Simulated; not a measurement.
# Timings for C2H4FNaZn: HF and r²SCAN

C2H4FNaZn has 9 atoms, and is taken here as neutral and with spin multiplicity 1. A run at the r²SCAN-D4/def2-SVP level (108 basis functions) finished in 2.2 s, on 2 threads of an Intel Xeon at 2.7 GHz.

Neighbour distances include: Na–Zn 2.62 Å, Zn–F 1.98 Å, Na–F 1.86 Å, C–C 1.20 Å. No bond of normal length joins C2H2 and NaZnH2F, which come within 2.55 Å. Single points, run with an electronic-structure code. Hardware for each run: 2 threads of an Intel Xeon at 2.7 GHz.
- r²SCAN-D4 (def2-SVP, 108 functions; no search from other starts): 2.2 s; energy −2119.51700 hartree
- HF (STO-3G, 46 functions): 2.0 s; energy −2092.06326 hartree

No cost ratio is given, since the runs differ in settings.

The r²SCAN-D4/def2-SVP run was launched with `dft run input.yaml --threads 2 --pin off --max-ram 4350MiB --events-out events.jsonl --progress --plain --runs-dir runs`.

Each time is the wall time of a single run on a host shared with other jobs, which makes it rough. The program was a development build of December 2026, and later builds may differ in speed. Unless noted, its times include a search for a lower state from other starts. The results hold for the settings shown, and need not be converged.
